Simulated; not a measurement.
CHLiO at 2 levels of theory: results, times and hardware

CHLiO (SMILES [Li-]1[CH+][O]1) has 4 atoms, and is taken here as neutral and with spin multiplicity 3, which need not be its ground state. A run at the PBE0/def2-TZVPD level (103 basis functions) finished in 4.5 s, on 1 thread of an Intel Xeon Platinum 8375C (Ice Lake). Every run below took under ten seconds.

Neighbour distances: C–O 1.26 Å, Li–O 1.79 Å, Li–C 1.88 Å, C–H 1.13 Å. Single point, run with an electronic-structure code. Settings: def2-TZVPD (103 functions); unrestricted. PBE0 took 4.5 s on 1 thread of an Intel Xeon Platinum 8375C (Ice Lake). Result: energy −121.25379 hartree.

Another geometry was used too. Neighbour distances: C–O 1.27 Å, Li–O 1.80 Å, Li–C 1.86 Å, C–H 1.13 Å. Single point, computed with an electronic-structure code. Settings: def2-SVP (42 functions); unrestricted; no search from other starts. r²SCAN-D4 took 1.2 s on 1 thread of an Intel Xeon Platinum 8375C (Ice Lake). Result: energy −121.19141 hartree.

The PBE0/def2-TZVPD run was launched with:
    dft run input.yaml --threads 1 --pin off --max-ram 2610MiB --events-out events.jsonl --progress --plain --runs-dir runs

Times are wall-clock times, each measured once on a shared host, where other jobs can slow it. The program was a development build of December 2026, and later builds may differ in speed. Unless noted, its times include a search for a lower state from other starts. Results belong to these settings; their convergence is not shown here.
